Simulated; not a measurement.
# The cost of calculations on CH3BOSn

CH3BOSn (SMILES B=[O+][Sn-]=[CH2]) has 7 atoms, and is taken here as neutral and with spin multiplicity 1. A run at the r²SCAN-D4/def2-SVP level (83 basis functions) finished in 1.4 s, on 2 threads of an Arm Neoverse V1. Every run below took under ten seconds.

Neighbour distances include: Sn–O 2.49 Å, Sn–C 2.02 Å, B–O 1.18 Å, C–H 1.09 Å. Single points, run with an electronic-structure code. Each run used 2 threads of an Arm Neoverse V1.

| Method | Basis | Energy (hartree) | Wall time | Notes |
| --- | --- | --- | --- | --- |
| r²SCAN-D4 | def2-SVP (83 functions) | −354.14664 | 1.4 s | no search from other starts; core potential |
| HF | STO-3G (45 functions) | −6100.57439 | 0.34 s |  |

No cost ratio is given, since the runs differ in settings.

The r²SCAN-D4/def2-SVP run was launched with `dft run input.yaml --threads 2 --pin off --max-ram 4350MiB --events-out events.jsonl --progress --plain --runs-dir runs`.

Times are wall-clock times, each measured once on a shared host, where other jobs can slow it. The times of the program are those of a development build of December 2026. Unless noted, its times include a search for a lower state from other starts. The results hold for the settings shown, and need not be converged.
